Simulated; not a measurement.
# CH2AlClF at 2 levels of theory: results, times and hardware

CH2AlClF (SMILES F[CH+][AlH][Cl]) has 6 atoms, and is taken here with a charge of +1 and with spin multiplicity 1. A run at the r²SCAN-D4/def2-SVP level (74 basis functions) finished in 1.1 s, on 1 thread of an Intel Xeon 6975P-C (Granite Rapids). Every run below took under ten seconds.

Neighbour distances include: Al–Cl 2.05 Å, Al–C 2.04 Å, C–F 1.29 Å, Al–H 1.51 Å. Single points, computed with an electronic-structure code. Hardware for each run: 1 thread of an Intel Xeon 6975P-C (Granite Rapids).

| Method | Basis | Energy (hartree) | HOMO–LUMO gap (eV) | Wall time | Notes |
| --- | --- | --- | --- | --- | --- |
| r²SCAN-D4 | def2-SVP (74 functions) | −841.01468 | 4.14 | 1.1 s | no search from other starts |
| HF | STO-3G (30 functions) | −830.02562 | – | 0.12 s |  |

No cost ratio is given, since the runs differ in settings.

The r²SCAN-D4/def2-SVP run was launched with `dft run input.yaml --threads 1 --pin off --max-ram 2610MiB --events-out events.jsonl --progress --plain --runs-dir runs`.

Each time is the wall time of a single run on a host shared with other jobs, which makes it rough. The times of the program are those of a development build of December 2026. Unless noted, its times include a search for a lower state from other starts. Results belong to these settings; their convergence is not shown here.
